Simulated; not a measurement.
CO3 at 5 levels of theory: results, times and hardware

CO3 (SMILES [C-]#[O+].[O][O]) has 4 atoms, and is taken here as neutral and with spin multiplicity 3, which need not be its ground state. A geometry optimisation at the MP2/def2-TZVPP level (124 basis functions) took 1.9 min, on 2 threads of an Arm Neoverse V1. Every run below took under five minutes.

Neighbour distances at the start: O–O 1.19 Å, C–O 1.12 Å. No bond of normal length joins CO and O2, which come within 3.37 Å. Geometry optimisations, run with an electronic-structure code. Settings: def2-TZVPP (124 functions); unrestricted.

Method     Energy (hartree)  Correlation energy (hartree)  Dipole (D)  Wall time  Hardware                          Notes
PBE-D4     −263.48486        –                             0.17        5.7 s      2 threads, AMD EPYC 9R45 (Zen 5)
r²SCAN-D4  −263.62350        –                             0.16        26 s       2 threads, AMD EPYC 9R45 (Zen 5)
B3LYP-D4   −263.75395        –                             0.08        9.5 s      2 threads, AMD EPYC 9R45 (Zen 5)
B2PLYP     −263.58783        –                             –           96 s       2 threads, AMD EPYC 9R45 (Zen 5)  4 frozen orbitals
MP2        −263.25454        −0.79028                      –           1.9 min    2 threads, Arm Neoverse V1        4 frozen orbitals

No ratio to PBE-D4 is drawn for the higher levels, because of different hardware or settings or possibly different numbers of steps.

The MP2 run was launched with:
    dft run input.yaml --threads 2 --pin off --max-ram 5120MiB --backend cpu --events-out ev --progress --plain --runs-dir out

Each time is the wall time of a single run on a host shared with other jobs, which makes it rough. The program was a development build of December 2026, and later builds may differ in speed. Unless noted, its times include a search for a lower state from other starts. The results hold for the settings shown, and need not be converged.
